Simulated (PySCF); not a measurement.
# C6H11OP at 2 levels of theory: results, times and hardware

C6H11OP (SMILES CC=CPCC(C)=O) has 19 atoms, and is taken here as neutral and with spin multiplicity 1. A TDDFT calculation at the PBE0/def2-SVPD level (255 basis functions) took 1.7 min in PySCF, on 1 thread of an Arm Neoverse N1. Every run below took under five minutes.

Neighbour distances include: C–P 1.83 to 1.89 Å, C–O 1.21 Å, C–C 1.33 to 1.51 Å, P–H 1.40 Å. TDDFT calculation with polarisability and fields on a grid, run with PySCF 2.14.0 (with in-house routines). Settings: def2-SVPD (255 functions); density fitting. PBE0 (6 singlets and 2 triplets) took 1.7 min on 1 thread of an Arm Neoverse N1. Result: lowest singlet excitation 4.37 eV, HOMO–LUMO gap 6.05 eV.

Neighbour distances include: C–P 1.83 to 1.89 Å, C–O 1.21 Å, C–C 1.33 to 1.51 Å, P–H 1.40 Å. NMR calculation with field gradients and a triplet excitation, computed with PySCF 2.14.0 (with in-house routines). Settings: def2-SVP (171 functions); density fitting; continuum solvent, dichloromethane. KT2 took 34 s on 1 thread of an Intel Xeon 6975P-C (Granite Rapids). Result: mean C shielding 107.3 ppm, mean H shielding 28.62 ppm, HOMO–LUMO gap 4.03 eV.

Each time is the wall time of a single run on a shared host, where other jobs can slow it. The results hold for the settings shown, and need not be converged.
